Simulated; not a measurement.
# How long does CCSD(T) take for CH2NS?

CH2NS has 5 atoms, and is taken here as neutral and with spin multiplicity 2. A run at the CCSD(T)/def2-TZVPP level (132 basis functions) finished in 75 s, on 2 threads of an Intel Xeon at 2.5 GHz.

Neighbour distances: N–S 1.68 Å, C–N 1.27 Å, N–H 1.02 Å, C–H 1.08 Å. Single points, computed with an electronic-structure code. Settings: def2-TZVPP (132 functions); unrestricted. Each run used 2 threads of an Intel Xeon at 2.5 GHz.
- PBE-D4: 8.1 s; energy −491.88396 hartree
- r²SCAN-D4: 11 s; energy −492.08294 hartree
- B3LYP-D4: 9.6 s; energy −492.18424 hartree
- PBE0-D4: 7.0 s; energy −491.91139 hartree
- ωB97M-V: 17 s; energy −492.09559 hartree
- CCSD(T) (7 frozen orbitals): 75 s; energy −491.48711 hartree, correlation energy −0.54943 hartree

No ratio to PBE-D4 is drawn for the higher levels, because of different settings or searches for a lower state. ⟨S²⟩ of the unrestricted determinant reaches 1.23, against 0.75 for a pure spin state. The T1 diagnostic reaches 0.045, so coupled cluster is less dependable here than usual.

The CCSD(T) run was launched with `dft run in.yaml --threads 2 --pin off --events-out ev --progress --plain --max-ram 4352MiB`.

Each time is the wall time of a single run on a host shared with other jobs, which makes it rough. The times of the program are those of a development build of December 2026. Unless noted, its times include a search for a lower state from other starts. Results belong to these settings; their convergence is not shown here.
